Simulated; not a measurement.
# C7H14 at 7 levels of theory: results, times and hardware

C7H14 has 21 atoms, and is taken here with a charge of +1 and with spin multiplicity 2. A run at the MP2/def2-QZVPP level (819 basis functions) needed 1.9 min, on one NVIDIA H100 GPU and 2 threads of an AMD EPYC 7R13 (Zen 3).

Neighbour distances: C–C 1.52 to 1.54 Å, C–H 1.09 to 1.10 Å. Single points, run with an electronic-structure code. Settings: unrestricted. Each run used one NVIDIA H100 GPU and 2 threads of an AMD EPYC 7R13 (Zen 3).

| Method | Basis | Energy (hartree) | Correlation energy (hartree) | Wall time | Notes |
| --- | --- | --- | --- | --- | --- |
| PBE-D4 | def2-TZVPP (413 functions) | −274.53857 | – | 34 s |  |
| r²SCAN-D4 | def2-TZVPP (413 functions) | −274.74055 | – | 44 s |  |
| B3LYP-D4 | def2-TZVPP (413 functions) | −274.93534 | – | 42 s |  |
| PBE0-D4 | def2-TZVPP (413 functions) | −274.57268 | – | 44 s |  |
| ωB97M-V | def2-TZVPP (413 functions) | −274.73030 | – | 71 s |  |
| B2PLYP | def2-TZVPP (413 functions) | −274.62056 | – | 43 s | 7 frozen orbitals |
| MP2 | def2-TZVPP (413 functions) | −274.13880 | −1.18345 | 35 s | 7 frozen orbitals |
| MP2 | def2-QZVPP (819 functions) | −274.22420 | −1.25593 | 1.9 min | 7 frozen orbitals |

No ratio to PBE-D4/def2-TZVPP is drawn for the higher levels, because of different settings or searches for a lower state.

The MP2/def2-QZVPP run was launched with `dft run in.yaml --threads 2 --pin off --events-out ev --progress --plain --max-ram 32768MiB --backend cuda --devices 0, --max-vram 18GiB`.

Each time is the wall time of a single run on a shared host, where other jobs can slow it. Other jobs may have used the GPU too. The program was a development build of December 2026, and later builds may differ in speed. Unless noted, its times include a search for a lower state from other starts. The results hold for the settings shown, and need not be converged.
